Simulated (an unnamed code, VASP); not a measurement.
# N2H7I at 2 levels of theory: results, times and hardware

The system is a periodic cell of composition N2H7I. A run at the r²SCAN level (40 atoms, 4×4×3 k mesh) finished in 3.9 min in the unnamed code, on 1 thread of an Arm Neoverse V1.

Cell: 40 atoms, space group Pbcn, edges of 7.391, 7.398 and 9.637 Å, angles of 90°, 13.17 Å³ per atom. Single points with forces and stress, computed with the unnamed code. Settings: no spin polarisation.
- PBE (plane waves to 420 eV with PAW; 4×4×2 mesh): 41 s on 1 thread of an Intel Xeon Platinum 8488C (Sapphire Rapids); gap 3.73 eV, pressure 1.4 GPa, largest force 0.316 eV/Å
- r²SCAN (plane waves to 500 eV with PAW; 4×4×3 mesh; also populations, fields on a grid and field gradients): 3.9 min on 1 thread of an Arm Neoverse V1; gap 4.20 eV, pressure −0.1 GPa, largest force 0.077 eV/Å

No ratio is drawn from the two times, since the runs differ in hardware and settings.

The cell is the same as above. Single point with forces, stress and field gradients, computed with VASP 6.6.1. Settings: plane waves to 580 eV with PAW (H, I, N); a 4×4×3 k mesh; no spin polarisation. r²SCAN result: gap 4.20 eV, pressure 0.0 GPa, largest force 0.015 eV/Å.

The r²SCAN (unnamed code) run was launched with `dft run input.yaml --threads 1 --pin off --max-ram 2560MiB --backend cpu --events-out ev --progress --plain --runs-dir out`.

Each time is the wall time of a single run on a shared host, where other jobs can slow it. The unnamed code was a development build of December 2026, and later builds may differ in speed. Gaps are read on the k mesh, which can miss the band edges. The results hold for the settings shown, and need not be converged.
